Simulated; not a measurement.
# The cost of calculations on C3H11N3Si

C3H11N3Si (SMILES C=CCN[SiH](N)N) has 18 atoms, and is taken here as neutral and with spin multiplicity 1. A run at the CCSD(T)/def2-SVP level (157 basis functions) needed 42 s, on 4 threads of an Arm Neoverse V1. Every run below took under a minute.

Neighbour distances include: Si–N 1.72 to 1.73 Å, C–N 1.43 Å, C–C 1.33 to 1.50 Å, Si–H 1.50 Å. Single points, computed with an electronic-structure code. Hardware for each run: 4 threads of an Arm Neoverse V1.

| Method | Basis | Energy (hartree) | Correlation energy (hartree) | Wall time | Notes |
| --- | --- | --- | --- | --- | --- |
| MP2 | def2-TZVPP (382 functions) | −573.75194 | −1.26055 | 11 s | 11 frozen orbitals |
| CCSD(T) | def2-SVP (157 functions) | −573.17155 | −1.12097 | 42 s | 11 frozen orbitals |

No ratio is drawn from the two times, since the runs differ in settings.

Another geometry was used too. Neighbour distances include: Si–N 1.73 Å, C–N 1.44 Å, C–C 1.32 to 1.50 Å, Si–H 1.47 Å. Single point, run with an electronic-structure code. Settings: def2-SVP (157 functions); no search from other starts. r²SCAN-D4 took 2.2 s on 4 threads of an Arm Neoverse V1. Result: energy −574.24013 hartree.

The CCSD(T)/def2-SVP run was launched with `dft run input.yaml --threads 4 --pin off --max-ram 7830MiB --events-out events.jsonl --progress --plain --runs-dir runs`.

Times are wall-clock times, each measured once on a shared host, where other jobs can slow it. The program was a development build of December 2026, and later builds may differ in speed. Unless noted, its times include a search for a lower state from other starts. Results belong to these settings; their convergence is not shown here.
